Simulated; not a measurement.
What PBE and r²SCAN cost for GaO3

The system is a crystal of composition GaO3. A run at the r²SCAN level (8 atoms, 10×8×4 k mesh) finished in 2.2 min, on 1 thread of an Intel Xeon at 2.7 GHz. Every run below took under five minutes.

Cell: 8 atoms, space group Pmmn, edges of 3.150, 3.918 and 7.860 Å, angles of 90°, 12.13 Å³ per atom. Single points with forces, stress and populations, run with an electronic-structure code. Settings: spin-polarised. Hardware for each run: 1 thread of an Intel Xeon at 2.7 GHz.

Method  Basis        k mesh  Gap (eV)  Pressure (GPa)  Largest force (eV/Å)  Net moment (μB)  Wall time
PBE     PAW, 420 eV  8×6×4   none      0.0             0.008                 2.00             39 s
r²SCAN  PAW, 500 eV  10×8×4  none      −5.4            0.532                 2.00             2.2 min

No cost ratio is given, since the runs differ in settings.

The r²SCAN run was launched with:
    dft run input.yaml --threads 1 --pin off --max-ram 2560MiB --backend cpu --events-out ev --progress --plain --runs-dir out

Each time is the wall time of a single run on a shared host, where other jobs can slow it. The program was a development build of December 2026, and later builds may differ in speed. With spin, its times can include a search for a lower state. Some runs may not have reached the lowest state. The results hold for the settings shown, and need not be converged.
